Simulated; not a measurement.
How long does CCSD(T) take for C2H2N2?

C2H2N2 (SMILES [C-]#[NH+].[C-]#[NH+]) has 6 atoms, and is taken here as neutral and with spin multiplicity 1. A run at the CCSD(T)/6-31G* level (64 basis functions) took 1.8 s, on 1 thread of an Intel Xeon at 2.7 GHz. Every run below took under ten seconds.

Neighbour distances: C–N 1.16 Å, N–H 1.00 to 1.01 Å. No bond of normal length joins CHN and CHN, which come within 1.93 Å. Single points, computed with an electronic-structure code. Settings: 6-31G* (64 functions). Each one ran with 1 thread of an Intel Xeon at 2.7 GHz.

Method       Energy (hartree)  Correlation energy (hartree)  Wall time  Notes
PBE-D4       −186.56982        –                             1.1 s
SVWN5        −185.18190        –                             0.75 s
B97M-V       −186.78069        –                             4.8 s
HF           −185.71374        –                             0.67 s
B3LYP        −186.80072        –                             1.3 s
HSE06        −186.56236        –                             1.3 s
PBE0-D3(BJ)  −186.57457        –                             1.2 s
B2PLYP       −186.61976        –                             2.1 s      4 frozen orbitals
MP2          −186.25809        −0.54435                      0.87 s     4 frozen orbitals
RPA@PBE      −186.52743        −0.84507                      2.0 s      4 frozen orbitals
CCSD(T)      −186.30536        −0.59162                      1.8 s      4 frozen orbitals

At the same numerical settings on the same kind of machine, PBE0-D3(BJ) took about 1.1 times as long as PBE-D4, B2PLYP about 1.8 times and RPA@PBE about 1.8 times. No ratio to PBE-D4 is drawn for MP2 or CCSD(T), because of different settings or a very short run. MP2 gives 92 % of the correlation energy of CCSD(T).

The CCSD(T) run was launched with:
    dft run in.yaml --threads 1 --pin off --max-ram 2610MiB --events-out events.jsonl --progress --plain --runs-dir runs

Each time is the wall time of a single run on a host shared with other jobs, which makes it rough. The times of the program are those of a development build of December 2026. Unless noted, its times include a search for a lower state from other starts. Results belong to these settings; their convergence is not shown here.
